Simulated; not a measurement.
# Timings for C20H12ClCrN4: PBE, RPA@PBE and more

C20H12ClCrN4 has 38 atoms, and is taken here as neutral and with spin multiplicity 2. A run at the RPA@PBE/def2-SVP level (445 basis functions) finished in 26 s, on one NVIDIA H100 GPU and 2 threads of an AMD EPYC 7R13 (Zen 3), building on an earlier run. Every run below took under a minute.

Neighbour distances include: Cr–Cl 2.17 Å, Cr–N 2.03 to 2.04 Å, C–N 1.38 to 1.39 Å, C–C 1.37 to 1.44 Å. Single points, computed with an electronic-structure code. Settings: unrestricted; no search from other starts. Each run used one NVIDIA H100 GPU and 2 threads of an AMD EPYC 7R13 (Zen 3).

| Method | Basis | Energy (hartree) | Correlation energy (hartree) | Wall time | Notes |
| --- | --- | --- | --- | --- | --- |
| LDA | def2-TZVP (898 functions) | −2481.16350 | – | 31 s | density fitting; started from an earlier run |
| PBE-D4 | def2-TZVP (898 functions) | −2492.02736 | – | 21 s | density fitting; started from an earlier run |
| r²SCAN-D4 | def2-TZVP (898 functions) | −2493.00617 | – | 37 s | density fitting; started from an earlier run |
| HF | def2-TZVP (898 functions) | −2485.40083 | – | 42 s | density fitting; started from an earlier run |
| B3LYP-D4 | 6-31G (280 functions) | −2492.94872 | – | 17 s |  |
| PBE0-D4 | def2-TZVP (898 functions) | −2492.09179 | – | 27 s | density fitting; started from an earlier run |
| MP2 | def2-SVP (445 functions) | −2487.55228 | −3.52119 | 32 s | 34 frozen orbitals; started from an earlier run |
| RPA@PBE | def2-SVP (445 functions) | −2489.36401 | −5.68276 | 26 s | 34 frozen orbitals; started from an earlier run |

No ratio to PBE-D4/def2-TZVP is drawn for the higher levels, because of different settings or a start from an earlier run. ⟨S²⟩ of the unrestricted determinant reaches 3.70, against 0.75 for a pure spin state.

The RPA@PBE/def2-SVP run was launched with `dft run in.yaml --threads 2 --pin off --events-out ev --progress --plain --max-ram 32768MiB --backend cuda --devices 0, --max-vram 18GiB`.

Times are wall-clock times, each measured once on a host shared with other jobs, which makes it rough. Other jobs may have used the GPU too. The program was a development build of December 2026, and later builds may differ in speed. Results belong to these settings; their convergence is not shown here.
